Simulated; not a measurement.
# How long does r²SCAN take for CH5LiOSi2?

CH5LiOSi2 has 10 atoms, and is taken here as neutral and with spin multiplicity 1. A run at the r²SCAN-D4/def2-SVP level (98 basis functions) took 1.9 s, on 2 threads of an Arm Neoverse V2. Every run below took under ten seconds.

Neighbour distances include: Si–O 1.62 to 1.63 Å, Si–C 1.91 Å, Li–Si 2.53 to 2.57 Å, Si–H 1.49 Å. Single points, run with an electronic-structure code. Each one ran with 2 threads of an Arm Neoverse V2.

| Method | Basis | Energy (hartree) | Wall time | Notes |
| --- | --- | --- | --- | --- |
| r²SCAN-D4 | def2-SVP (98 functions) | −702.35612 | 1.9 s | no search from other starts |
| HF | STO-3G (38 functions) | −692.66101 | 0.18 s |  |

No cost ratio is given, since the runs differ in settings.

The r²SCAN-D4/def2-SVP run was launched with `dft run input.yaml --threads 2 --pin off --max-ram 4350MiB --events-out events.jsonl --progress --plain --runs-dir runs`.

Each time is the wall time of a single run on a shared host, where other jobs can slow it. The times of the program are those of a development build of December 2026. Unless noted, its times include a search for a lower state from other starts. The results hold for the settings shown, and need not be converged.
